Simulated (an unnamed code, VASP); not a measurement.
# InGa15As15: results and run times by method

The system is a supercell of composition InGa15As15. A run at the PBE0 level (31 atoms, 1×1×1 k mesh) took 39 min in VASP, on one NVIDIA H100 GPU and 4 MPI ranks on an AMD EPYC 7R13 (Zen 3).

Cell: 31 atoms, edges of 9.812 Å, angles of 109.5°, 23.46 Å³ per atom. Single points with forces, stress and populations, run with VASP 6.6.1. Settings: plane waves to 400 eV with PAW (As, Ga_d, In_d); a 1×1×1 k mesh; spin-polarised; total moment held.

| Method | Pressure (GPa) | Largest force (eV/Å) | Net moment (μB) | Wall time | Hardware | Notes |
| --- | --- | --- | --- | --- | --- | --- |
| PBE | 3.0 | 0.024 | 1.00 | 6.5 min | 1 MPI rank, AMD EPYC (Zen 4) |  |
| PBE0 | −1.0 | 0.769 | 1.00 | 39 min | 1 × NVIDIA H100 + 4 MPI ranks, AMD EPYC 7R13 (Zen 3) | PRECFOCK = Fast |

No ratio is drawn from the two times, since the runs differ in hardware and settings. The time of PBE0 includes a first step with PBE, which took 3.0 min.

Cell: 31 atoms, edges of 9.812 Å, angles of 109.5°, 23.46 Å³ per atom. Its atoms' positions may differ from those above. Single points with forces, computed with the unnamed code. Settings: spin-polarised; total moment held. Hardware for each run: one NVIDIA H100 GPU and 2 threads of an AMD EPYC 7R13 (Zen 3).

| Method | Basis | k mesh | Gap (eV) | Largest force (eV/Å) | Net moment (μB) |
| --- | --- | --- | --- | --- | --- |
| PBE | PAW (an earlier set), 420 eV | 2×2×2 shifted | none | 0.160 | 1.00 |
| r²SCAN | PAW (an earlier set), 500 eV | 1×1×1 shifted | 0.48 | 0.209 | 1.00 |

Each step of the PBE0 run was launched with `mpirun -np 4 vasp_gam > vasp.out`.

Times are wall-clock times, each measured once on a shared host, where other jobs can slow it. Other jobs may have used the GPU too. Gaps lie between the cell's highest filled and lowest empty level on the k mesh. The 1×1×1 mesh is coarse, and a denser one would cost more. Results belong to these settings; their convergence is not shown here.
